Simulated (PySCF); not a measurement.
# How long does PBE0 take for C3H8O4S?

C3H8O4S (SMILES C[O+](C)CS(=O)(=O)[O-]) has 16 atoms, and is taken here as neutral and with spin multiplicity 1. An NMR calculation at the PBE0/pcSseg-1 level (183 basis functions) needed 48 s in PySCF, on 1 thread of an AMD EPYC. Every run below took under a minute.

Neighbour distances: S–O 1.43 to 1.45 Å, C–S 1.91 Å, C–O 1.45 Å, C–H 1.09 to 1.10 Å. NMR calculations, computed with PySCF 2.14.0 (with in-house routines). Settings: density fitting.
- PW91 (def2-SVP, 156 functions; continuum solvent, cyclohexane): 18 s on 1 thread of an Intel Xeon Platinum 8488C (Sapphire Rapids); mean C shielding 115.3 ppm, mean H shielding 26.70 ppm, HOMO–LUMO gap 4.85 eV
- PBE0 (pcSseg-1, 183 functions): 48 s on 1 thread of an AMD EPYC; mean C shielding 106.4 ppm, mean H shielding 26.54 ppm, HOMO–LUMO gap 7.04 eV

No cost ratio is given, since the runs differ in hardware and settings.

Each time is the wall time of a single run on a host shared with other jobs, which makes it rough. Results belong to these settings; their convergence is not shown here.
